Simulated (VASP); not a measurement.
# Timings for Cd6Te6: PBE and r²SCAN

The system is a supercell of composition Cd6Te6. A run at the r²SCAN level (12 atoms, 9×9×2 k mesh) took 31 min in VASP, with 1 MPI rank on an Intel Xeon.

Cell: 12 atoms, edges of 4.637, 4.637 and 22.719 Å, angles of 90°, 90° and 120°, 35.26 Å³ per atom. Single point with forces, stress and fields on a grid, computed with VASP 6.6.1. Settings: plane waves to 440 eV with PAW (Cd, Te); a 9×9×2 k mesh; no spin polarisation. r²SCAN took 31 min with 1 MPI rank on an Intel Xeon. Result: gap 1.16 eV, pressure 0.0 GPa.

The time of r²SCAN includes a first step with PBE, which took 8.4 min.

Another structure of this composition: 12 atoms, edges of 4.680, 4.680 and 22.927 Å, angles of 90°, 90° and 120°, 36.24 Å³ per atom. Single point with forces, stress and fields on a grid, computed with VASP 6.6.1. Settings: plane waves to 400 eV with PAW (Cd, Te); a 9×9×2 k mesh; no spin polarisation. PBE took 7.6 min with 1 MPI rank on an Intel Xeon. Result: gap 0.58 eV, pressure −0.2 GPa.

Each step of the r²SCAN run was launched with `mpirun -np 1 vasp_std > vasp.out`.

Each time is the wall time of a single run on a shared host, where other jobs can slow it. Gaps lie between the cell's highest filled and lowest empty level on the k mesh. Results belong to these settings; their convergence is not shown here.
